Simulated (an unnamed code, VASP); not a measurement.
# K3SF: results and run times by method

The system is a crystal of composition K3SF. A run at the HSE06 level (5 atoms, 2×2×2 k mesh) finished in 14 s in the unnamed code, on 4 threads of an Arm Neoverse N1.

Cell: 5 atoms, space group Pm-3m, edges of 5.932 Å, angles of 90°, 41.74 Å³ per atom. Single points with forces and stress, computed with the unnamed code. Settings: no spin polarisation.

| Method | Basis | k mesh | Gap (eV) | Pressure (GPa) | Wall time | Hardware | Notes |
| --- | --- | --- | --- | --- | --- | --- | --- |
| PBE | PAW, 420 eV | 4×4×4 | 1.90 | 0.1 | 1.7 s | 4 threads, Arm Neoverse N1 |  |
| r²SCAN | PAW, 500 eV | 4×4×4 | 2.32 | 0.0 | 6.3 s | 2 threads, Arm Neoverse V1 | also bands on a path |
| HSE06 | PAW, 420 eV | 2×2×2 | 2.85 | 0.1 | 14 s | 4 threads, Arm Neoverse N1 |  |

No ratio to PBE is drawn for r²SCAN or HSE06, since the runs differ in hardware or settings.

Starting cell: 5 atoms, space group Pm-3m, edges of 5.874 Å, angles of 90°, 40.53 Å³ per atom. Relaxation of cell and atoms, run with VASP 6.6.1. Settings: plane waves to 660 eV with PAW (F, K_sv, S); a 4×4×4 k mesh; no spin polarisation. r²SCAN+rVV10 result: relaxed volume 41.08 Å³/atom, gap 2.19 eV.

The HSE06 run was launched with `dft run input.yaml --threads 4 --pin off --max-ram 4608MiB --backend cpu --events-out ev --progress --plain --runs-dir out`.

Each time is the wall time of a single run on a shared host, where other jobs can slow it. The unnamed code was a development build of December 2026, and later builds may differ in speed. Gaps are read on the k mesh, which can miss the band edges. The results hold for the settings shown, and need not be converged.
